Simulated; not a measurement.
AgAl31P32 at 2 levels of theory: results, times and hardware

The system is a supercell of composition AgAl31P32 with a charge of +1 per cell. A run at the HSE06 level (64 atoms, 1×1×1 shifted k mesh) finished in 24 s, on one NVIDIA GB200 GPU and 8 threads of an Arm Neoverse V2. Every run below took under a minute.

Cell: 64 atoms, edges of 10.940 Å, angles of 90°, 20.46 Å³ per atom. Single point with forces, populations and analysis of states, computed with an electronic-structure code. Settings: plane waves to 420 eV with PAW; a 1×1×1 shifted k mesh; spin-polarised; symmetry off. HSE06 took 24 s on one NVIDIA GB200 GPU and 8 threads of an Arm Neoverse V2. Result: largest force 0.319 eV/Å.

At one k point in this cell, the results of HSE06 may be off.

Starting cell: 64 atoms, edges of 10.940 Å, angles of 90°, 20.46 Å³ per atom. Its atoms' positions may differ from those above. Relaxation of the atoms, run with an electronic-structure code. Further output: populations. Settings: plane waves to 420 eV with PAW; a 1×1×1 shifted k mesh; spin-polarised; symmetry off. PBEsol took 4.0 s on one NVIDIA GB200 GPU and 8 threads of an Arm Neoverse V2. Result: gap 0.06 eV, net moment 1.00 μB.

The HSE06 run was launched with:
    dft run in.yaml --threads 8 --pin off --max-ram 118750MiB --runs-dir r --events-out ev --progress --plain --backend cuda --devices 0, --max-vram 170GiB

Times are wall-clock times, each measured once on a host shared with other jobs, which makes it rough. Other jobs may have used the GPU too. The times of the program are those of a development build of December 2026. With spin, its times can include a search for a lower state. Gaps lie between the cell's highest filled and lowest empty level on the k mesh. Some runs may not have reached the lowest state. The results hold for the settings shown, and need not be converged.
